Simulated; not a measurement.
C5H11BSi: results and run times by method

C5H11BSi (SMILES BC1CC=CC[SiH2]1) has 18 atoms, and is taken here as neutral and with spin multiplicity 1. A run at the CCSD(T)/def2-SVP level (157 basis functions) took 37 s, on 4 threads of an Arm Neoverse V1. Every run below took under a minute.

Neighbour distances include: Si–C 1.90 to 1.94 Å, C–C 1.34 to 1.55 Å, B–C 1.53 Å, Si–H 1.49 to 1.50 Å. Single points, computed with an electronic-structure code. Each one ran with 4 threads of an Arm Neoverse V1.

Method   Basis                       Energy (hartree)  Correlation energy (hartree)  Wall time  Notes
MP2      def2-TZVPP (382 functions)  −510.47827        −1.05928                      12 s       11 frozen orbitals
CCSD(T)  def2-SVP (157 functions)    −510.06522        −0.98516                      37 s       11 frozen orbitals

No cost ratio is given, since the runs differ in settings.

Another geometry was used too. Neighbour distances include: Si–C 1.91 to 1.93 Å, C–C 1.33 to 1.54 Å, B–C 1.54 Å, Si–H 1.47 Å. Single point, run with an electronic-structure code. Settings: def2-SVP (157 functions); no search from other starts. r²SCAN-D4 took 2.5 s on 4 threads of an Arm Neoverse V1. Result: energy −511.03870 hartree.

The CCSD(T)/def2-SVP run was launched with:
    dft run input.yaml --threads 4 --pin off --max-ram 7830MiB --events-out events.jsonl --progress --plain --runs-dir runs

Times are wall-clock times, each measured once on a host shared with other jobs, which makes it rough. The times of the program are those of a development build of December 2026. Unless noted, its times include a search for a lower state from other starts. Results belong to these settings; their convergence is not shown here.
